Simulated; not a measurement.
# C8H8O2 at 11 levels of theory: results, times and hardware

C8H8O2 (SMILES COC(=O)c1ccccc1) has 18 atoms, and is taken here as neutral and with spin multiplicity 1. A run at the CCSD(T)/def2-TZVPP level (422 basis functions) took 58 s, on one NVIDIA H100 GPU and 2 threads of an AMD EPYC 7R13 (Zen 3). Every run below took under a minute.

Neighbour distances: C–O 1.20 to 1.42 Å, C–C 1.38 to 1.48 Å, C–H 1.08 to 1.09 Å. Single points, computed with an electronic-structure code. Hardware for each run: one NVIDIA H100 GPU and 2 threads of an AMD EPYC 7R13 (Zen 3).

| Method | Basis | Energy (hartree) | Correlation energy (hartree) | HOMO–LUMO gap (eV) | Dipole (D) | Wall time | Notes |
| --- | --- | --- | --- | --- | --- | --- | --- |
| LDA | def2-TZVPP (422 functions) | −456.39317 | – | 4.14 | – | 3.0 s |  |
| revPBE-D4 | def2-TZVPP (422 functions) | −460.23030 | – | 4.15 | – | 2.4 s |  |
| B97M-V | def2-TZVPP (422 functions) | −460.28311 | – | 4.72 | – | 5.5 s |  |
| r²SCAN-D4 | def2-TZVPP (422 functions) | −460.05972 | – | 4.61 | 1.96 | 3.4 s | also forces |
| HSE06-D4 | def2-TZVPP (422 functions) | −459.76458 | – | 5.45 | – | 4.3 s |  |
| PBE0-D4 | def2-TZVPP (422 functions) | −459.78975 | – | 6.22 | – | 3.7 s |  |
| r²SCAN0-D4 | def2-TZVPP (422 functions) | −460.00058 | – | 6.42 | – | 4.6 s |  |
| PBE-QIDH | def2-TZVPP (422 functions) | −459.70022 | – | – | – | 7.0 s | 10 frozen orbitals |
| MP2 | def2-QZVPP (810 functions) | −459.38388 | −1.84012 | – | – | 9.5 s | 10 frozen orbitals |
| RPA@PBE | def2-TZVPP (422 functions) | −460.12474 | −2.70098 | – | – | 4.4 s | 10 frozen orbitals |
| CCSD(T) | def2-TZVPP (422 functions) | −459.36370 | −1.83941 | – | – | 58 s | 10 frozen orbitals |

No ratio to LDA/def2-TZVPP is drawn for the higher levels, because of different settings or a GPU on a shared host.

The CCSD(T)/def2-TZVPP run was launched with `dft run in.yaml --threads 2 --pin off --events-out ev --progress --plain --max-ram 22528MiB --backend cuda --devices 0, --max-vram 18GiB`.

Times are wall-clock times, each measured once on a host shared with other jobs, which makes it rough. Other jobs may have used the GPU too. The program was a development build of December 2026, and later builds may differ in speed. Unless noted, its times include a search for a lower state from other starts. Results belong to these settings; their convergence is not shown here.
